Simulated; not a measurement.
# Al2P at 10 levels of theory: results, times and hardware

Al2P has 3 atoms, and is taken here with a charge of +1 and with spin multiplicity 3, which need not be its ground state. A run at the CCSDT(Q)/cc-pVTZ level (102 basis functions) took 20 s, on one NVIDIA H100 GPU and 2 threads of an AMD EPYC 7R13 (Zen 3). Every run below took under a minute.

Neighbour distances: Al–P 2.26 Å, Al–Al 2.67 Å. Single points, run with an electronic-structure code. Settings: cc-pVTZ (102 functions); unrestricted.

| Method | Energy (hartree) | Correlation energy (hartree) | Wall time | Hardware | Notes |
| --- | --- | --- | --- | --- | --- |
| PBE | −825.50792 | – | 7.0 s | 1 × NVIDIA H100 + 2 threads, AMD EPYC 7R13 (Zen 3) |  |
| r²SCAN | −825.85240 | – | 4.0 s | 1 × NVIDIA H100 + 2 threads, AMD EPYC 7R13 (Zen 3) | also forces |
| HF | −824.33462 | – | 9.0 s | 1 thread, AMD EPYC 7R13 (Zen 3) |  |
| B3LYP | −825.98328 | – | 2.3 s | 1 × NVIDIA H100 + 2 threads, AMD EPYC 7R13 (Zen 3) |  |
| PBE0 | −825.57625 | – | 3.1 s | 1 × NVIDIA H100 + 2 threads, AMD EPYC 7R13 (Zen 3) | also forces |
| ωB97M-V | −825.88252 | – | 6.0 s | 1 × NVIDIA H100 + 2 threads, AMD EPYC 7R13 (Zen 3) | also forces |
| PBE-QIDH | −825.30402 | – | 3.8 s | 1 × NVIDIA H100 + 2 threads, AMD EPYC 7R13 (Zen 3) | 15 frozen orbitals |
| RPA@PBE | −824.72983 | −0.42591 | 7.0 s | 1 × NVIDIA H100 + 2 threads, AMD EPYC 7R13 (Zen 3) | 15 frozen orbitals |
| CCSD(T) | −824.59657 | −0.26193 | 11 s | 1 × NVIDIA H100 + 2 threads, AMD EPYC 7R13 (Zen 3) | 15 frozen orbitals; also forces |
| CCSDT(Q) | −824.59998 | −0.26534 | 20 s | 1 × NVIDIA H100 + 2 threads, AMD EPYC 7R13 (Zen 3) | 15 frozen orbitals |

No ratio to PBE is drawn for the higher levels, because of different settings or searches for a lower state. CCSDT(Q) lies 3.41 millihartree below CCSD(T).

The CCSDT(Q) run was launched with `dft run in.yaml --threads 2 --pin off --events-out ev --progress --plain --max-ram 24576MiB --backend cuda --devices 0, --max-vram 18GiB`.

Times are wall-clock times, each measured once on a shared host, where other jobs can slow it. Other jobs may have used the GPU too. The times of the program are those of a development build of December 2026. Unless noted, its times include a search for a lower state from other starts. Results belong to these settings; their convergence is not shown here.
